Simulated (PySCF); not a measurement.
# The cost of calculations on C6H8F3

C6H8F3 (SMILES C=C[C+](CF)CC(F)F) has 17 atoms, and is taken here with a charge of +1 and with spin multiplicity 1. A TDDFT calculation at the PBE0/def2-SVPD level (253 basis functions) took 85 s in PySCF, on 1 thread of an Arm Neoverse N1.

Neighbour distances: C–F 1.33 to 1.35 Å, C–C 1.36 to 1.57 Å, C–H 1.08 to 1.11 Å. TDDFT calculations with polarisability, run with PySCF 2.14.0 (with in-house routines). Settings: def2-SVPD (253 functions); density fitting. Hardware for each run: 1 thread of an Arm Neoverse N1.
- PBE0 (6 singlets and 2 triplets): 85 s; lowest singlet excitation 4.11 eV, HOMO–LUMO gap 4.89 eV
- ωB97X (1 singlet and 2 triplets; Tamm–Dancoff): 91 s; lowest singlet excitation 4.91 eV, HOMO–LUMO gap 9.29 eV

No ratio is drawn from the two times, since the runs differ in settings.

Times are wall-clock times, each measured once on a host shared with other jobs, which makes it rough. The results hold for the settings shown, and need not be converged.
